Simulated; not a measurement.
# Ge2SiNH5 at 2 levels of theory: results, times and hardware

Ge2SiNH5 (SMILES [NH]1[SiH2][GeH]=[GeH]1) has 9 atoms, and is taken here as neutral and with spin multiplicity 1. A run at the r²SCAN-D4/def2-SVP level (121 basis functions) took 1.5 s, on 2 threads of an Intel Xeon 6975P-C (Granite Rapids). Every run below took under ten seconds.

Neighbour distances include: Ge–Ge 2.65 Å, Ge–Si 2.42 Å, Ge–N 1.78 Å, Si–N 1.77 Å. Single points, run with an electronic-structure code. Each run used 2 threads of an Intel Xeon 6975P-C (Granite Rapids).
- r²SCAN-D4 (def2-SVP, 121 functions; no search from other starts): 1.5 s; energy −4500.52158 hartree, HOMO–LUMO gap 2.35 eV
- HF (STO-3G, 55 functions): 0.32 s; energy −4445.72399 hartree

No cost ratio is given, since the runs differ in settings.

The r²SCAN-D4/def2-SVP run was launched with `dft run input.yaml --threads 2 --pin off --max-ram 4350MiB --events-out events.jsonl --progress --plain --runs-dir runs`.

Times are wall-clock times, each measured once on a shared host, where other jobs can slow it. The program was a development build of December 2026, and later builds may differ in speed. Unless noted, its times include a search for a lower state from other starts. Results belong to these settings; their convergence is not shown here.
